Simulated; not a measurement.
# How long does r²SCAN take for LiLa35O53?

The system is a supercell of composition LiLa35O53 with a charge of +1 per cell. A run at the r²SCAN level (89 atoms, 1×1×1 k mesh) needed 2.1 min, on 8 threads of an Intel Xeon at 2.7 GHz. Every run below took under ten minutes.

Cell: 89 atoms, edges of 11.822, 11.822 and 12.376 Å, angles of 90°, 90° and 120°, 16.83 Å³ per atom. Single points with forces, computed with an electronic-structure code. Settings: spin-polarised; total moment held. Hardware for each run: 8 threads of an Intel Xeon at 2.7 GHz.
- PBE (plane waves to 420 eV with PAW (an earlier set); 2×2×2 shifted mesh; started from an earlier run; also populations, field gradients and analysis of states): 6.8 min; gap 0.02 eV, largest force 0.123 eV/Å, net moment 1.00 μB
- r²SCAN (plane waves to 500 eV with PAW (an earlier set); 1×1×1 mesh): 2.1 min; gap 0.03 eV, largest force 0.068 eV/Å, net moment 1.00 μB

No ratio is drawn from the two times, since the runs differ in settings.

The r²SCAN run was launched with `dft run input.yaml --threads 8 --pin off --max-ram 19783MiB --backend cpu --events-out ev --progress --plain --runs-dir out`.

Each time is the wall time of a single run on a shared host, where other jobs can slow it. The program was a development build of December 2026, and later builds may differ in speed. With spin, its times can include a search for a lower state. Gaps lie between the cell's highest filled and lowest empty level on the k mesh. Results belong to these settings; their convergence is not shown here.
